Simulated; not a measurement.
# What PBE and PBE0 cost for Te2Se3

Te2Se3 has 5 atoms, and is taken here with a charge of −1 and with spin multiplicity 2. A run at the PBE0-D4/def2-TZVPD level (289 basis functions) finished in 75 s, on 4 threads of an Intel Xeon at 2.5 GHz. Every run below took under five minutes.

Neighbour distances: Te–Se 2.50 to 2.60 Å, Se–Se 2.53 Å. Single points, run with an electronic-structure code. Settings: def2-TZVPD (289 functions); unrestricted; no search from other starts; core potential. Hardware for each run: 4 threads of an Intel Xeon at 2.5 GHz.

| Method | Energy (hartree) | Wall time | Notes |
| --- | --- | --- | --- |
| PBE-D4 | −7739.82623 | 41 s | started from an earlier run |
| r²SCAN-D4 | −7741.06852 | 1.7 min | started from an earlier run |
| PBE0-D4 | −7740.06924 | 75 s |  |

No ratio to PBE-D4 is drawn for r²SCAN-D4 or PBE0-D4, because of different settings or a start from an earlier run. The highest filled level lies above zero in at least one run, where the extra charge is then held only by the finite basis.

The PBE0-D4 run was launched with `dft run in.yaml --threads 4 --pin off --events-out ev --progress --plain --max-ram 8704MiB`.

Times are wall-clock times, each measured once on a host shared with other jobs, which makes it rough. The times of the program are those of a development build of December 2026. Results belong to these settings; their convergence is not shown here.
